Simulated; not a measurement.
# The cost of calculations on C6H7ClO

C6H7ClO (SMILES OC1=C(Cl)C=CCC1) has 15 atoms, and is taken here as neutral and with spin multiplicity 1. A run at the r²SCAN-D4/def2-SVP level (151 basis functions) needed 6.9 s, on 2 threads of an Intel Xeon at 2.5 GHz (Skylake/Cascade Lake).

Neighbour distances include: C–Cl 1.73 Å, C–O 1.36 Å, C–C 1.33 to 1.53 Å, O–H 0.96 Å. Single points, run with an electronic-structure code. Hardware for each run: 2 threads of an Intel Xeon at 2.5 GHz (Skylake/Cascade Lake).
- r²SCAN-D4 (def2-SVP, 151 functions; no search from other starts): 6.9 s; energy −767.66871 hartree, HOMO–LUMO gap 3.50 eV
- HF (STO-3G, 51 functions): 1.2 s; energy −756.88168 hartree

No ratio is drawn from the two times, since the runs differ in settings.

The r²SCAN-D4/def2-SVP run was launched with `dft run input.yaml --threads 2 --pin off --max-ram 5220MiB --events-out events.jsonl --progress --plain --runs-dir runs`.

Times are wall-clock times, each measured once on a shared host, where other jobs can slow it. The times of the program are those of a development build of December 2026. Unless noted, its times include a search for a lower state from other starts. The results hold for the settings shown, and need not be converged.
